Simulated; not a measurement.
# Timings for Cs2SnAs2: PBE, HSE06 and more

The system is a crystal of composition Cs2SnAs2. A run at the HSE06 level (10 atoms, 4×4×4 k mesh) took 4.7 min, on one NVIDIA H100 GPU and 2 threads of an AMD EPYC 7R13 (Zen 3). Every run below took under five minutes.

Cell: 10 atoms, space group Ibam, edges of 9.088 Å, angles of 129°, 70.5° and 134.8°, 40.60 Å³ per atom. Single points with forces and stress, computed with an electronic-structure code. Settings: no spin polarisation.

| Method | Basis | k mesh | Gap (eV) | Pressure (GPa) | Largest force (eV/Å) | Wall time | Hardware | Notes |
| --- | --- | --- | --- | --- | --- | --- | --- | --- |
| PBE | PAW, 420 eV | 6×6×6 | 0.86 | 0.8 | 0.266 | 63 s | 2 threads, AMD EPYC 7R13 (Zen 3) | also bands on a path and fields on a grid |
| r²SCAN | PAW, 500 eV | 4×4×4 | 1.28 | 0.0 | 0.004 | 47 s | 2 threads, Arm Neoverse V1 |  |
| HSE06 | PAW, 420 eV | 4×4×4 | 1.57 | −0.1 | 0.084 | 4.7 min | 1 × NVIDIA H100 + 2 threads, AMD EPYC 7R13 (Zen 3) | also bands on a path and fields on a grid |
| PBE0 | PAW, 420 eV | 4×4×4 | 2.19 | −0.2 | 0.103 | 4.8 min | 1 × NVIDIA H100 + 2 threads, AMD EPYC 7R13 (Zen 3) | also bands on a path |

No ratio to PBE is drawn for r²SCAN, HSE06 or PBE0, since the runs differ in hardware and settings.

Starting cell: 10 atoms, space group Ibam, edges of 9.151 Å, angles of 128.9°, 70.8° and 134.5°, 41.71 Å³ per atom. Relaxation of cell and atoms, computed with an electronic-structure code. Settings: plane waves to 500 eV with PAW; a 4×4×4 k mesh; no spin polarisation. r²SCAN took 1.7 min on 2 threads of an AMD EPYC 7R13 (Zen 3). Result: relaxed volume 40.60 Å³/atom, gap 1.28 eV.

The r²SCAN (relaxation) run was launched with `dft run input.yaml --threads 2 --pin off --max-ram 20275MiB --backend cpu --events-out ev --progress --plain --runs-dir out`.

Each time is the wall time of a single run on a host shared with other jobs, which makes it rough. Other jobs may have used the GPU too. The program was a development build of December 2026, and later builds may differ in speed. Gaps are read on the k mesh, which can miss the band edges. Results belong to these settings; their convergence is not shown here.
